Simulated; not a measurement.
# The cost of calculations on C4H8GeO

C4H8GeO (SMILES OC=CC=[CH][GeH3]) has 14 atoms, and is taken here as neutral and with spin multiplicity 1. A run at the r²SCAN-D4/def2-SVP level (142 basis functions) needed 2.8 s, on 2 threads of an Arm Neoverse V1. Every run below took under ten seconds.

Neighbour distances include: Ge–C 1.93 Å, C–O 1.36 Å, C–C 1.34 to 1.44 Å, Ge–H 1.49 to 1.50 Å. Single points, computed with an electronic-structure code. Each run used 2 threads of an Arm Neoverse V1.
- r²SCAN-D4 (def2-SVP, 142 functions; no search from other starts): 2.8 s; energy −2308.83832 hartree, HOMO–LUMO gap 3.93 eV
- HF (STO-3G, 51 functions): 0.32 s; energy −2279.80648 hartree

No ratio is drawn from the two times, since the runs differ in settings.

The r²SCAN-D4/def2-SVP run was launched with `dft run input.yaml --threads 2 --pin off --max-ram 5220MiB --events-out events.jsonl --progress --plain --runs-dir runs`.

Each time is the wall time of a single run on a host shared with other jobs, which makes it rough. The program was a development build of December 2026, and later builds may differ in speed. Unless noted, its times include a search for a lower state from other starts. Results belong to these settings; their convergence is not shown here.
